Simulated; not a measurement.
# CHB3: results and run times by method

CHB3 (SMILES B1=C2BB12) has 5 atoms, and is taken here as neutral and with spin multiplicity 1. A run at the CCSD(T)/def2-TZVPP level (138 basis functions) needed 12 s, on 1 thread of an Arm Neoverse V2.

Neighbour distances: B–C 1.39 to 1.58 Å, B–B 1.54 to 1.62 Å, B–H 1.18 Å. Single points, computed with an electronic-structure code. Each one ran with 1 thread of an Arm Neoverse V2.

| Method | Basis | Energy (hartree) | Correlation energy (hartree) | HOMO–LUMO gap (eV) | Dipole (D) | Wall time | Notes |
| --- | --- | --- | --- | --- | --- | --- | --- |
| PBE0 | def2-TZVPD (157 functions) | −112.93359 | – | 3.72 | 0.12 | 3.6 s | also forces |
| CCSD(T) | def2-TZVPP (138 functions) | −112.80086 | −0.47860 | – | – | 12 s | 4 frozen orbitals |

No cost ratio is given, since the runs differ in settings.

Another geometry was used too. Neighbour distances: B–C 1.42 to 1.69 Å, B–B 1.55 to 1.59 Å, B–H 1.16 Å. Single point, computed with an electronic-structure code. Settings: def2-SVP (61 functions); no search from other starts. r²SCAN-D4 took 2.5 s on 1 thread of an Intel Xeon at 2.5 GHz (Skylake/Cascade Lake). Result: energy −112.88835 hartree.

The CCSD(T)/def2-TZVPP run was launched with `dft run input.yaml --threads 1 --pin off --max-ram 2610MiB --events-out events.jsonl --progress --plain --runs-dir runs`.

Each time is the wall time of a single run on a shared host, where other jobs can slow it. The program was a development build of December 2026, and later builds may differ in speed. Unless noted, its times include a search for a lower state from other starts. The results hold for the settings shown, and need not be converged.
